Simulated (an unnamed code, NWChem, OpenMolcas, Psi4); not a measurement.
# How long does CCSD(T) take for C2H2FSi?

C2H2FSi (SMILES C#C[SiH]F) has 6 atoms, and is taken here as neutral and with spin multiplicity 4, which need not be its ground state. A run at the CCSD(T)/def2-SVPD level (103 basis functions) needed 2.7 min in the unnamed code, on 1 thread of an Arm Neoverse V1.

Neighbour distances include: Si–F 1.60 Å, Si–C 1.81 Å, C–C 1.21 Å, Si–H 1.48 Å. Single points, run with Psi4 1.11. Settings: def2-SVPD (103 functions); unrestricted.

| Method | Energy (hartree) | Correlation energy (hartree) | Dipole (D) | Notes |
| --- | --- | --- | --- | --- |
| PBE | −465.94408 | – | 2.36 |  |
| r²SCAN | −466.18031 | – | 2.34 | also forces |
| HF | −464.85550 | – | 2.40 | also forces |
| B3LYP | −466.30938 | – | 2.38 |  |
| PBE0 | −465.97728 | – | 2.39 | also forces |
| ωB97M-V | −466.20279 | – | 2.35 |  |
| DSD-PBEP86 | −465.66670 | – | – | 8 frozen orbitals; density fitting for correlation |
| MP2 | −465.33162 | −0.47612 | – | 8 frozen orbitals |
| MP3 | −465.35984 | −0.50434 | – | 8 frozen orbitals |
| CCSD | −465.37330 | −0.51780 | – | 8 frozen orbitals |

No ratio to PBE is drawn for the higher levels, since the runs differ in hardware and settings. MP2 gives 92 % of the correlation energy of CCSD.

The geometry is the same as above. Single points, computed with the unnamed code. Settings: def2-SVPD (103 functions); unrestricted. Hardware for each run: 1 thread of an Arm Neoverse V1.

| Method | Energy (hartree) | Correlation energy (hartree) | Wall time | Notes |
| --- | --- | --- | --- | --- |
| PBE | −465.94408 | – | 19 s |  |
| r²SCAN | −466.18032 | – | 42 s |  |
| HF | −464.85550 | – | 16 s |  |
| PBE0 | −465.97728 | – | 29 s |  |
| B2PLYP | −466.00611 | – | 31 s | 8 frozen orbitals |
| MP2 | −465.33162 | −0.47612 | 18 s | 8 frozen orbitals |
| CCSD(T) | −465.39041 | −0.53491 | 2.7 min | 8 frozen orbitals |

No ratio to PBE is drawn for the higher levels, because of different settings or searches for a lower state. MP2 gives 89 % of the correlation energy of CCSD(T).

The geometry is the same as above. Single points, run with OpenMolcas 26.06. Settings: def2-SVPD (103 functions); unrestricted. Each one ran with 1 thread of an Arm Neoverse V1.

| Method | Energy (hartree) | Dipole (D) |
| --- | --- | --- |
| PBE | −465.94408 | 2.36 |
| r²SCAN | −466.18034 | 2.34 |
| HF | −464.85550 | 2.40 |
| PBE0 | −465.97728 | 2.39 |

The geometry is the same as above. Single points, run with NWChem 7.3.0. Settings: def2-SVPD (103 functions); unrestricted.

| Method | Energy (hartree) | Correlation energy (hartree) | Dipole (D) | Notes |
| --- | --- | --- | --- | --- |
| PBE | −465.94408 | – | – |  |
| HF | −464.85550 | – | 2.40 |  |
| PBE0 | −465.97728 | – | – |  |
| MP2 | −465.33162 | −0.47612 | – | 8 frozen orbitals |

The CCSD(T) run was launched with `dft run molecule.yaml --threads 1 --pin off --max-ram 3480MiB --events-out events.jsonl --progress --plain --runs-dir runs`.

Times are wall-clock times, each measured once on a shared host, where other jobs can slow it. The unnamed code was a development build of December 2026, and later builds may differ in speed. Unless noted, its times include a search for a lower state from other starts. The results hold for the settings shown, and need not be converged.
